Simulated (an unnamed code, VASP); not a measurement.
# The cost of calculations on CrCl3

The system is a crystal of composition CrCl3. A run at the HSE06 level (8 atoms, 3×3×3 k mesh) took 35 min in VASP, on one NVIDIA H100 GPU and 1 MPI rank on an AMD EPYC 7R13 (Zen 3).

Cell: 8 atoms, space group R-3, edges of 6.894 Å, angles of 51.6°, 23.20 Å³ per atom. Single points with forces, stress and populations, computed with VASP 6.6.1. Settings: spin-polarised.

| Method | Basis | k mesh | Gap (eV) | Pressure (GPa) | Largest force (eV/Å) | Net moment (μB) | Wall time | Hardware | Notes |
| --- | --- | --- | --- | --- | --- | --- | --- | --- | --- |
| PBEsol+U | PAW (Cl, Cr_pv), 500 eV | 6×6×6 | 2.43 | −0.1 | 0.021 | 6.00 | 12 min | 1 MPI rank, AMD EPYC (Zen 5) | U = 3 eV on Cr |
| r²SCAN | PAW (Cl, Cr_pv), 520 eV | 4×4×4 | 2.02 | 0.0 | 0.014 | 6.00 | 22 min | 1 MPI rank, AMD EPYC 7R13 (Zen 3) |  |
| HSE06 | PAW (Cl, Cr_pv), 400 eV | 3×3×3 | 3.98 | −0.1 | 0.126 | 6.00 | 35 min | 1 × NVIDIA H100 + 1 MPI rank, AMD EPYC 7R13 (Zen 3) | also field gradients |

No ratio to PBEsol+U is drawn for r²SCAN or HSE06, since the runs differ in hardware and settings. The times of r²SCAN and HSE06 include a first step with PBE, which took 4.2 min and 86 s. A busy host probably lengthened the run of HSE06.

Starting cell: 16 atoms, space group R-3, edges of 5.996, 5.996 and 12.416 Å, angles of 76°, 90° and 120°, 23.20 Å³ per atom. Relaxations of cell and atoms, computed with the unnamed code. Further output: populations and fields on a grid. Settings: a 5×5×3 k mesh; spin-polarised.

| Method | Basis | Relaxed volume (Å³/atom) | Gap (eV) |
| --- | --- | --- | --- |
| PBE | PAW, 420 eV | 26.56 | 1.79 |
| r²SCAN | PAW, 500 eV | 23.52 | 2.58 |

Each step of the HSE06 run was launched with `mpirun -np 1 vasp_std > vasp.out`.

Times are wall-clock times, each measured once on a host shared with other jobs, which makes it rough. Other jobs may have used the GPU too. Gaps are read on the k mesh, which can miss the band edges. Some runs may not have reached the lowest state. Results belong to these settings; their convergence is not shown here.
